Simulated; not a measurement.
# The cost of calculations on Zn2OF2

Zn2OF2 has 5 atoms, and is taken here as neutral and with spin multiplicity 3, which need not be its ground state. A run at the PBE0-D4/def2-TZVP level (189 basis functions) needed 13 s, on 4 threads of an Arm Neoverse V2.

Neighbour distances: Zn–F 1.74 Å, Zn–O 1.75 Å. Single points, run with an electronic-structure code. Settings: def2-TZVP (189 functions); unrestricted; no search from other starts. Each run used 4 threads of an Arm Neoverse V2.
- PBE-D4 (started from an earlier run): 3.8 s; energy −3832.97883 hartree
- r²SCAN-D4 (started from an earlier run): 10 s; energy −3833.62493 hartree
- PBE0-D4: 13 s; energy −3832.98942 hartree

No ratio to PBE-D4 is drawn for r²SCAN-D4 or PBE0-D4, because of different settings or a start from an earlier run.

The PBE0-D4 run was launched with `dft run in.yaml --threads 4 --pin off --events-out ev --progress --plain --max-ram 3916MiB`.

Each time is the wall time of a single run on a shared host, where other jobs can slow it. The program was a development build of December 2026, and later builds may differ in speed. The results hold for the settings shown, and need not be converged.
